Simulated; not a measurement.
# RhIn3: results and run times by method

The system is a crystal of composition RhIn3. A relaxation of cell and atoms at the r²SCAN level (16 atoms, 6×6×6 k mesh) needed 5.0 min, on 4 threads of an Arm Neoverse V1.

Starting cell: 16 atoms, space group P4_2/mnm, edges of 7.036, 7.036 and 7.197 Å, angles of 90°, 22.27 Å³ per atom. Relaxations of cell and atoms, computed with an electronic-structure code. Settings: a 6×6×6 k mesh; no spin polarisation.
- PBE (plane waves to 420 eV with PAW): 1.8 min on 4 threads of an Intel Xeon 6975P-C (Granite Rapids); relaxed volume 22.87 Å³/atom, no gap
- r²SCAN (plane waves to 500 eV with PAW): 5.0 min on 4 threads of an Arm Neoverse V1; relaxed volume 22.18 Å³/atom, no gap

No cost ratio is given, since the runs differ in hardware and settings.

The r²SCAN run was launched with `dft run input.yaml --threads 4 --pin off --max-ram 8192MiB --backend cpu --events-out ev --progress --plain --runs-dir out`.

Each time is the wall time of a single run on a host shared with other jobs, which makes it rough. The program was a development build of December 2026, and later builds may differ in speed. Results belong to these settings; their convergence is not shown here.
